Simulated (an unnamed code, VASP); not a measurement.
# PaTe: results and run times by method

The system is a crystal of composition PaTe. A run at the r²SCAN level (2 atoms, 10×10×10 k mesh) took 12 min in VASP, with 1 MPI rank on an AMD EPYC (Zen 5).

Cell: 2 atoms, space group Fm-3m, edges of 4.343 Å, angles of 60°, 28.97 Å³ per atom. Single points with populations, computed with VASP 6.6.1. Settings: a 10×10×10 k mesh; spin-polarised.

| Method | Basis | Gap (eV) | Pressure (GPa) | Net moment (μB) | Wall time | Hardware |
| --- | --- | --- | --- | --- | --- | --- |
| PBE | PAW (Pa, Te), 500 eV | none | −0.2 | 0.85 | 56 s | 1 MPI rank, Intel Xeon |
| PBEsol | PAW (Pa, Te), 500 eV | none | −4.0 | 0.65 | 61 s | 1 MPI rank, Intel Xeon |
| r²SCAN | PAW (Pa, Te), 800 eV | none | 2.2 | 1.44 | 12 min | 1 MPI rank, AMD EPYC (Zen 5) |

No ratio to PBE is drawn for r²SCAN, since the runs differ in hardware and settings. The time of r²SCAN includes a first step with PBE, which took 2.1 min.

Starting cell: 4 atoms, space group Fm-3m, edges of 4.379, 4.379 and 8.758 Å, angles of 60°, 29.69 Å³ per atom. Relaxation at fixed volume, computed with the unnamed code. Further output: populations. Settings: plane waves to 500 eV with PAW; a 10×10×5 k mesh; spin-polarised; started from an earlier run. r²SCAN result: no gap.

Each step of the r²SCAN (VASP) run was launched with `mpirun -np 1 vasp_std > vasp.out`.

Times are wall-clock times, each measured once on a shared host, where other jobs can slow it. The unnamed code was a development build of December 2026. The results hold for the settings shown, and need not be converged.
